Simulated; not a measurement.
# C4H6BClSi at 2 levels of theory: results, times and hardware

C4H6BClSi (SMILES [SiH3]C1=CC(Cl)=CB1) has 13 atoms, and is taken here as neutral and with spin multiplicity 1. A run at the r²SCAN-D4/def2-SVP level (136 basis functions) took 6.0 s, on 2 threads of an Intel Xeon at 2.5 GHz (Skylake/Cascade Lake). Every run below took under ten seconds.

Neighbour distances include: C–Cl 1.71 Å, Si–C 1.87 Å, C–C 1.34 to 1.48 Å, B–C 1.55 to 1.60 Å. Single points, run with an electronic-structure code. Hardware for each run: 2 threads of an Intel Xeon at 2.5 GHz (Skylake/Cascade Lake).
- r²SCAN-D4 (def2-SVP, 136 functions; no search from other starts): 6.0 s; energy −929.97898 hartree, HOMO–LUMO gap 1.96 eV
- HF (STO-3G, 49 functions): 2.2 s; energy −917.60984 hartree

No ratio is drawn from the two times, since the runs differ in settings.

The r²SCAN-D4/def2-SVP run was launched with `dft run input.yaml --threads 2 --pin off --max-ram 5220MiB --events-out events.jsonl --progress --plain --runs-dir runs`.

Times are wall-clock times, each measured once on a shared host, where other jobs can slow it. The program was a development build of December 2026, and later builds may differ in speed. Unless noted, its times include a search for a lower state from other starts. Results belong to these settings; their convergence is not shown here.
